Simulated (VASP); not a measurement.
# Rb2Fe at 2 levels of theory: results, times and hardware

The system is a crystal of composition Rb2Fe. A run at the r²SCAN level (3 atoms, 5×5×3 k mesh) finished in 9.8 min in VASP, with 1 MPI rank on an AMD EPYC (Zen 4).

Cell: 3 atoms, space group P-3m1, edges of 4.828, 4.828 and 7.884 Å, angles of 90°, 90° and 120°, 53.05 Å³ per atom. Single points with forces and stress, computed with VASP 6.6.1. Settings: a 5×5×3 k mesh; no spin polarisation.
- PBE (plane waves to 600 eV with PAW (Fe, Rb_sv)): 46 s with 1 MPI rank on an Intel Xeon; no gap, pressure 0.4 GPa, largest force 0.017 eV/Å
- r²SCAN (plane waves to 660 eV with PAW (Fe, Rb_sv)): 9.8 min with 1 MPI rank on an AMD EPYC (Zen 4); no gap, pressure 0.4 GPa, largest force 0.088 eV/Å

No ratio is drawn from the two times, since the runs differ in hardware and settings. The time of r²SCAN includes a first step with PBE, which took 65 s.

Each step of the r²SCAN run was launched with `mpirun -np 1 vasp_std > vasp.out`.

Times are wall-clock times, each measured once on a host shared with other jobs, which makes it rough. Results belong to these settings; their convergence is not shown here.
